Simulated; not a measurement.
# CH6FGa: results and run times by method

CH6FGa has 9 atoms, and is taken here as neutral and with spin multiplicity 1. A run at the CCSD(T)/def2-TZVPP level (194 basis functions) took 47 s, on 4 threads of an Intel Xeon at 2.7 GHz. Every run below took under a minute.

Neighbour distances: Ga–F 2.05 Å, Ga–C 2.14 Å, Ga–H 1.56 to 1.86 Å, C–H 1.09 to 1.10 Å. The geometry comes from a search for a transition state. Single points, computed with an electronic-structure code. Each one ran with 4 threads of an Intel Xeon at 2.7 GHz.

| Method | Basis | Energy (hartree) | Correlation energy (hartree) | HOMO–LUMO gap (eV) | Wall time | Notes |
| --- | --- | --- | --- | --- | --- | --- |
| BLYP-D4 | def2-TZVPP (194 functions) | −2066.48409 | – | – | 1.8 s |  |
| PBE-D4 | def2-TZVPP (194 functions) | −2065.99941 | – | – | 1.7 s |  |
| B97M-V | def2-TZVPP (194 functions) | −2066.04097 | – | – | 6.0 s |  |
| r²SCAN-D4 | def2-TZVPP (194 functions) | −2066.37025 | – | – | 2.5 s |  |
| HF | STO-3G (34 functions) | −2039.71097 | – | – | 0.26 s |  |
| B3LYP-D4 | def2-TZVPP (194 functions) | −2066.51201 | – | – | 2.3 s |  |
| PBE0-D4 | def2-TZVPP (194 functions) | −2066.04571 | – | 8.04 | 2.1 s |  |
| ωB97M-V | def2-TZVPP (194 functions) | −2066.27370 | – | – | 4.7 s |  |
| B2PLYP | def2-TZVPP (194 functions) | −2065.98068 | – | – | 3.6 s | 11 frozen orbitals |
| MP2 | def2-QZVPP (383 functions) | −2065.10400 | −0.99903 | – | 18 s | 11 frozen orbitals |
| RPA@PBE | def2-TZVPP (194 functions) | −2065.14298 | −1.14265 | – | 3.7 s | 11 frozen orbitals |
| CCSD(T) | def2-TZVPP (194 functions) | −2064.81665 | −0.75888 | – | 47 s | 11 frozen orbitals |

At the same numerical settings on the same kind of machine, B2PLYP/def2-TZVPP took about 2.1 times as long as PBE-D4/def2-TZVPP, RPA@PBE/def2-TZVPP about 2.1 times and CCSD(T)/def2-TZVPP about 27 times. No ratio to PBE-D4/def2-TZVPP is drawn for MP2/def2-QZVPP, since the runs differ in settings.

The CCSD(T)/def2-TZVPP run was launched with `dft run in.yaml --threads 4 --pin off --events-out ev --progress --plain --max-ram 9574MiB`.

Each time is the wall time of a single run on a host shared with other jobs, which makes it rough. The program was a development build of December 2026, and later builds may differ in speed. Unless noted, its times include a search for a lower state from other starts. The results hold for the settings shown, and need not be converged.
